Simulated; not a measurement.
# Timings for B7N7: PBE, MP2 and more

B7N7 has 14 atoms, and is taken here as neutral and with spin multiplicity 1. A run at the MP2/def2-SVP level (196 basis functions) finished in 2.5 s, on 4 threads of an Intel Xeon Platinum 8488C (Sapphire Rapids), building on an earlier run. Every run below took under a minute.

Neighbour distances: B–N 1.33 Å. Single points, computed with an electronic-structure code. Settings: no search from other starts. Each run used 4 threads of an Intel Xeon Platinum 8488C (Sapphire Rapids).

| Method | Basis | Energy (hartree) | Correlation energy (hartree) | HOMO–LUMO gap (eV) | Wall time | Notes |
| --- | --- | --- | --- | --- | --- | --- |
| PBE-D4 | def2-TZVP (434 functions) | −557.15490 | – | 5.00 | 6.5 s | started from an earlier run |
| B97M-V | def2-TZVP (434 functions) | −557.88572 | – | 5.61 | 13 s | started from an earlier run |
| r²SCAN-D4 | def2-TZVP (434 functions) | −557.54052 | – | 5.59 | 9.0 s | started from an earlier run; also forces |
| HF | STO-3G (70 functions) | −547.20461 | – | 13.39 | 0.40 s |  |
| PBE0-D4 | def2-TZVP (434 functions) | −557.17451 | – | 7.11 | 12 s | started from an earlier run |
| r²SCANh-D4 | def2-TZVP (434 functions) | −557.50984 | – | 6.35 | 14 s | started from an earlier run |
| MP2 | def2-SVP (196 functions) | −555.54838 | −1.55264 | – | 2.5 s | 14 frozen orbitals; started from an earlier run |

No ratio to PBE-D4/def2-TZVP is drawn for the higher levels, because of different settings or a start from an earlier run.

The MP2/def2-SVP run was launched with `dft run in.yaml --threads 4 --pin off --events-out ev --progress --plain --max-ram 6963MiB`.

Each time is the wall time of a single run on a host shared with other jobs, which makes it rough. The program was a development build of December 2026, and later builds may differ in speed. Results belong to these settings; their convergence is not shown here.
